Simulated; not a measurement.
# How long does HSE06 take for Ga48N48F?

The system is a supercell of composition Ga48N48F. A run at the HSE06 level (97 atoms, 1×1×1 shifted k mesh) finished in 58 s, on one NVIDIA H100 GPU and 4 threads of an AMD EPYC 7R13 (Zen 3). Every run below took under a minute.

Cell: 97 atoms, edges of 11.150, 11.150 and 10.487 Å, angles of 90°, 90° and 120°, 11.64 Å³ per atom. Single points with forces, run with an electronic-structure code. Settings: a 1×1×1 shifted k mesh; spin-polarised; total moment held. Each one ran with one NVIDIA H100 GPU and 4 threads of an AMD EPYC 7R13 (Zen 3).
- r²SCAN (plane waves to 500 eV with PAW (an earlier set)): 5.7 s; gap 0.10 eV, largest force 0.254 eV/Å, net moment 1.00 μB
- HSE06 (plane waves to 420 eV with PAW (an earlier set)): 58 s; gap 0.32 eV, largest force 0.235 eV/Å, net moment 1.00 μB

No cost ratio is given, since the runs differ in settings. At one k point in this cell, the results of HSE06 may be off.

Times are wall-clock times, each measured once on a shared host, where other jobs can slow it. Other jobs may have used the GPU too. The times of the program are those of a development build of December 2026. With spin, its times can include a search for a lower state. Gaps lie between the cell's highest filled and lowest empty level on the k mesh. The results hold for the settings shown, and need not be converged.
